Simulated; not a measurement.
# The cost of calculations on CH5AlO2Si

CH5AlO2Si (SMILES O=[C]([SiH3])[AlH][OH]) has 10 atoms, and is taken here as neutral and with spin multiplicity 1. A run at the CCSD(T)/def2-TZVPP level (247 basis functions) took 60 s, on 4 threads of an Intel Xeon Platinum 8488C (Sapphire Rapids).

Neighbour distances include: Al–O 1.69 Å, Si–C 1.94 Å, Al–C 2.03 Å, C–O 1.22 Å. Single points, computed with an electronic-structure code. Hardware for each run: 4 threads of an Intel Xeon Platinum 8488C (Sapphire Rapids).

| Method | Basis | Energy (hartree) | Correlation energy (hartree) | HOMO–LUMO gap (eV) | Dipole (D) | Wall time | Notes |
| --- | --- | --- | --- | --- | --- | --- | --- |
| LDA | def2-TZVPP (247 functions) | −719.92194 | – | 1.46 | – | 1.1 s |  |
| revPBE-D4 | def2-TZVPP (247 functions) | −723.44307 | – | 1.57 | – | 1.4 s |  |
| B97M-V | def2-TZVPP (247 functions) | −723.41777 | – | 2.03 | – | 3.9 s |  |
| r²SCAN-D4 | def2-TZVPP (247 functions) | −723.44367 | – | 1.86 | 2.44 | 2.6 s | also forces |
| HF | ANO-RCC-VTZP (228 functions) | −722.64610 | – | – | – | 2.5 s |  |
| BHLYP-D4 | def2-TZVPP (247 functions) | −723.50806 | – | 6.12 | – | 2.0 s |  |
| HSE06-D4 | def2-TZVPP (247 functions) | −723.12808 | – | 3.05 | – | 2.2 s |  |
| PBE0-D4 | def2-TZVPP (247 functions) | −723.15009 | – | 3.83 | – | 1.9 s |  |
| PBE-QIDH | def2-TZVPP (247 functions) | −722.94153 | – | – | – | 4.2 s | 13 frozen orbitals |
| MP2 | def2-QZVPP (461 functions) | −722.38776 | −0.88846 | – | – | 16 s | 13 frozen orbitals |
| RPA@PBE | def2-TZVPP (247 functions) | −722.76767 | −1.36521 | – | – | 4.1 s | 13 frozen orbitals |
| CCSD(T) | def2-TZVPP (247 functions) | −722.36995 | −0.89588 | – | – | 60 s | 13 frozen orbitals |

With matching settings and hardware, PBE-QIDH/def2-TZVPP took about 3.8 times as long as LDA/def2-TZVPP, RPA@PBE/def2-TZVPP about 3.7 times and CCSD(T)/def2-TZVPP about 54 times. No ratio to LDA/def2-TZVPP is drawn for r²SCAN-D4/def2-TZVPP or MP2/def2-QZVPP, since the runs differ in settings.

The CCSD(T)/def2-TZVPP run was launched with `dft run in.yaml --threads 4 --pin off --events-out ev --progress --plain --max-ram 10444MiB`.

Times are wall-clock times, each measured once on a shared host, where other jobs can slow it. The program was a development build of December 2026, and later builds may differ in speed. Unless noted, its times include a search for a lower state from other starts. Results belong to these settings; their convergence is not shown here.
